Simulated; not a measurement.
# EuCuSeF at 3 levels of theory: results, times and hardware

The system is a crystal of composition EuCuSeF. A relaxation of cell and atoms at the r²SCAN level (8 atoms, 6×6×2 k mesh) needed 4.3 min, on 8 threads of an Arm Neoverse V1.

Starting cell: 8 atoms, space group P4/nmm, edges of 4.070, 4.070 and 8.844 Å, angles of 90°, 18.32 Å³ per atom. Relaxations of cell and atoms, computed with an electronic-structure code. Further output: populations. Settings: a 6×6×2 k mesh; spin-polarised.
- PBE+U (plane waves to 420 eV with PAW; U = 6 eV on Eu, 5 eV on Cu): 88 s on 8 threads of an Arm Neoverse V2; relaxed volume 18.72 Å³/atom, gap 1.41 eV, net moment 14.00 μB
- PBEsol (plane waves to 420 eV with PAW): 3.1 min on 8 threads of an Arm Neoverse N1; relaxed volume 16.96 Å³/atom, no gap, net moment 13.99 μB
- r²SCAN (plane waves to 500 eV with PAW): 4.3 min on 8 threads of an Arm Neoverse V1; relaxed volume 17.68 Å³/atom, gap 0.31 eV, net moment 14.00 μB

No ratio to PBE+U is drawn for r²SCAN, since the runs differ in hardware and settings.

The r²SCAN run was launched with `dft run input.yaml --threads 8 --pin off --max-ram 14336MiB --backend cpu --events-out ev --progress --plain --runs-dir out`.

Times are wall-clock times, each measured once on a shared host, where other jobs can slow it. The program was a development build of December 2026, and later builds may differ in speed. With spin, its times can include a search for a lower state. Gaps are read on the k mesh, which can miss the band edges. Some runs may not have reached the lowest state. The results hold for the settings shown, and need not be converged.
